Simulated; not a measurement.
# Timings for C2H3AlF: r²SCAN, CCSD(T) and more

C2H3AlF (SMILES C=[C-][AlH][F]) has 7 atoms, and is taken here with a charge of −1 and with spin multiplicity 1. A run at the CCSD(T)/def2-SVPD level (111 basis functions) took 3.6 s, on 2 threads of an Intel Xeon 6975P-C (Granite Rapids). Every run below took under ten seconds.

Neighbour distances include: Al–F 1.73 Å, Al–C 1.82 Å, C–C 1.33 Å, Al–H 1.61 Å. Single points, computed with an electronic-structure code. Each run used 2 threads of an Intel Xeon 6975P-C (Granite Rapids).

| Method | Basis | Energy (hartree) | Correlation energy (hartree) | Wall time | Notes |
| --- | --- | --- | --- | --- | --- |
| MP2 | def2-TZVPPD (213 functions) | −419.59970 | −0.67186 | 2.8 s | 8 frozen orbitals |
| CCSD(T) | def2-SVPD (111 functions) | −419.24712 | −0.60666 | 3.6 s | 8 frozen orbitals |

No cost ratio is given, since the runs differ in settings.

Another geometry was used too. Neighbour distances include: Al–F 1.73 Å, Al–C 1.94 Å, C–C 1.34 Å, Al–H 1.64 Å. Single point, run with an electronic-structure code. Settings: def2-SVPD (111 functions); no search from other starts. r²SCAN-D4 took 0.94 s on 2 threads of an Intel Xeon 6975P-C (Granite Rapids). Result: energy −419.97618 hartree, HOMO–LUMO gap 1.70 eV.

The highest filled level lies above zero in at least one run, where the extra charge is then held only by the finite basis.

The CCSD(T)/def2-SVPD run was launched with `dft run input.yaml --threads 2 --pin off --max-ram 4350MiB --events-out events.jsonl --progress --plain --runs-dir runs`.

Times are wall-clock times, each measured once on a shared host, where other jobs can slow it. The times of the program are those of a development build of December 2026. Unless noted, its times include a search for a lower state from other starts. The results hold for the settings shown, and need not be converged.
